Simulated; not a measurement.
# How long does CCSD(T) take for CH4FO2Si?

CH4FO2Si (SMILES [CH2][Si](O)(O)F) has 9 atoms, and is taken here as neutral and with spin multiplicity 2. A run at the CCSD(T)/def2-TZVPP level (222 basis functions) finished in 14 min, on 4 threads of an Arm Neoverse V2.

Neighbour distances include: Si–F 1.60 Å, Si–O 1.62 to 1.64 Å, Si–C 1.82 Å, O–H 0.96 Å. Single points, computed with an electronic-structure code. Settings: unrestricted. Each one ran with 4 threads of an Arm Neoverse V2.

| Method | Basis | Energy (hartree) | Correlation energy (hartree) | Dipole (D) | Wall time | Notes |
| --- | --- | --- | --- | --- | --- | --- |
| BLYP-D4 | def2-TZVPP (222 functions) | −580.52711 | – | – | 2.3 s |  |
| revPBE-D4 | def2-TZVPP (222 functions) | −580.42048 | – | – | 2.5 s |  |
| B97M-V | def2-TZVPP (222 functions) | −580.41398 | – | – | 9.5 s |  |
| r²SCAN-D4 | def2-TZVPP (222 functions) | −580.41378 | – | 1.43 | 6.0 s | also forces |
| CAM-B3LYP-D4 | def2-TZVPP (222 functions) | −580.49614 | – | – | 4.0 s |  |
| HSE06-D4 | def2-TZVPP (222 functions) | −580.12778 | – | – | 3.7 s |  |
| PBE0-D4 | def2-TZVPP (222 functions) | −580.14769 | – | – | 3.4 s |  |
| PBE-QIDH | def2-TZVPP (222 functions) | −580.02668 | – | – | 5.0 s | 9 frozen orbitals |
| MP2 | def2-QZVPP (418 functions) | −579.68845 | −1.06566 | – | 18 s | 9 frozen orbitals |
| RPA@PBE | def2-TZVPP (222 functions) | −580.07288 | −1.53462 | – | 4.8 s | 9 frozen orbitals |
| CCSD(T) | def2-TZVPP (222 functions) | −579.63807 | −1.03899 | – | 14 min | 9 frozen orbitals |

No ratio to BLYP-D4/def2-TZVPP is drawn for the higher levels, because of different settings or searches for a lower state.

The CCSD(T)/def2-TZVPP run was launched with `dft run in.yaml --threads 4 --pin off --events-out ev --progress --plain --max-ram 10444MiB`.

Each time is the wall time of a single run on a host shared with other jobs, which makes it rough. The times of the program are those of a development build of December 2026. Unless noted, its times include a search for a lower state from other starts. Results belong to these settings; their convergence is not shown here.
